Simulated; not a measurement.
# The cost of calculations on C2H9B2N

C2H9B2N (SMILES CB(C)BN) has 14 atoms, and is taken here as neutral and with spin multiplicity 1. A run at the CCSD(T)/def2-TZVPP level (281 basis functions) took 2.6 min, on 4 threads of an Arm Neoverse V2. Every run below took under five minutes.

Neighbour distances include: B–N 1.39 Å, B–C 1.57 Å, B–B 1.69 Å, N–H 1.01 Å. Single points, computed with an electronic-structure code. Hardware for each run: 4 threads of an Arm Neoverse V2.

| Method | Basis | Energy (hartree) | Correlation energy (hartree) | HOMO–LUMO gap (eV) | Dipole (D) | Wall time | Notes |
| --- | --- | --- | --- | --- | --- | --- | --- |
| PBE-D4 | def2-TZVPP (281 functions) | −185.91738 | – | 4.41 | 1.65 | 2.1 s | also forces |
| r²SCAN-D4 | def2-TZVPP (281 functions) | −186.06718 | – | 5.04 | 1.61 | 3.6 s | also forces |
| B3LYP-D4 | def2-TZVPP (281 functions) | −186.22099 | – | 6.31 | 1.59 | 3.7 s | also forces |
| PBE0-D4 | def2-TZVPP (281 functions) | −185.95305 | – | 6.69 | – | 2.2 s |  |
| ωB97X-V | def2-TZVPP (281 functions) | −186.13431 | – | 11.26 | – | 6.5 s |  |
| B2PLYP | def2-TZVPP (281 functions) | −186.00693 | – | – | – | 4.5 s | 5 frozen orbitals |
| MP2 | def2-QZVPP (555 functions) | −185.72914 | −0.81881 | – | – | 22 s | 5 frozen orbitals |
| CCSD(T) | def2-TZVPP (281 functions) | −185.75702 | −0.85566 | – | – | 2.6 min | 5 frozen orbitals |

At the same numerical settings on the same kind of machine, r²SCAN-D4/def2-TZVPP took about 1.7 times as long as PBE-D4/def2-TZVPP, and B3LYP-D4/def2-TZVPP about 1.8 times. No ratio to PBE-D4/def2-TZVPP is drawn for the other higher levels, since the runs differ in settings.

The CCSD(T)/def2-TZVPP run was launched with `dft run in.yaml --threads 4 --pin off --events-out ev --progress --plain --max-ram 10444MiB`.

Times are wall-clock times, each measured once on a host shared with other jobs, which makes it rough. The program was a development build of December 2026, and later builds may differ in speed. Unless noted, its times include a search for a lower state from other starts. Results belong to these settings; their convergence is not shown here.
